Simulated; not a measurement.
# The cost of calculations on SnPH3F

SnPH3F (SMILES F.[PH][SnH]) has 6 atoms, and is taken here as neutral and with spin multiplicity 2. A run at the r²SCAN-D4/def2-SVP level (73 basis functions) finished in 10 s, on 1 thread of an AMD EPYC (Zen 3). Every run below took under a minute.

Neighbour distances: Sn–P 2.50 Å, Sn–H 1.82 Å, P–H 1.40 Å, F–H 0.95 Å. No bond of normal length joins HF and SnPH2, which come within 2.19 Å. Single points, run with an electronic-structure code. Settings: unrestricted. Each run used 1 thread of an AMD EPYC (Zen 3).
- r²SCAN-D4 (def2-SVP, 73 functions; no search from other starts; core potential): 10 s; energy −657.05927 hartree
- HF (STO-3G, 44 functions): 12 s; energy −6399.87947 hartree

No cost ratio is given, since the runs differ in settings. ⟨S²⟩ of the unrestricted determinant reaches 1.13, against 0.75 for a pure spin state. A busy host probably lengthened the run of HF/STO-3G.

The r²SCAN-D4/def2-SVP run was launched with `dft run input.yaml --threads 1 --pin off --max-ram 2610MiB --events-out events.jsonl --progress --plain --runs-dir runs`.

Times are wall-clock times, each measured once on a shared host, where other jobs can slow it. The program was a development build of December 2026, and later builds may differ in speed. Unless noted, its times include a search for a lower state from other starts. The results hold for the settings shown, and need not be converged.
